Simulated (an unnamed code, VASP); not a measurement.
# The cost of calculations on Ge2TeSe

The system is a crystal of composition Ge2TeSe.

Cell: 4 atoms, space group R-3m, edges of 7.484 Å, angles of 33.7°, 28.74 Å³ per atom. Single points with forces, stress and bands on a path, run with the unnamed code. Settings: an 8×8×8 k mesh; no spin polarisation. Each run used 4 threads of an Arm Neoverse N1.

| Method | Basis | Gap (eV) | Pressure (GPa) | Largest force (eV/Å) | Wall time |
| --- | --- | --- | --- | --- | --- |
| PBE | PAW, 420 eV | 0.58 | −5.6 | 0.017 | 9.7 s |
| r²SCAN | PAW, 500 eV | 0.72 | −6.7 | 0.003 | 24 s |

No cost ratio is given, since the runs differ in settings.

Another cell: 4 atoms, space group R-3m, edges of 7.087 Å, angles of 33.7°, 24.41 Å³ per atom. Single point with forces and stress, run with VASP 6.6.1. Settings: plane waves to 410 eV with PAW (Ge_d, Se, Te); a 4×4×4 k mesh; no spin polarisation. HSE06 result: gap 0.52 eV, pressure −0.4 GPa, largest force 0.054 eV/Å.

HSE06 includes a first step with PBE.

Each step of the HSE06 run was launched with `mpirun -np 1 vasp_std > vasp.out`.

Each time is the wall time of a single run on a host shared with other jobs, which makes it rough. The times of the unnamed code are those of a development build of December 2026. Gaps are read on the k mesh, which can miss the band edges. Results belong to these settings; their convergence is not shown here.
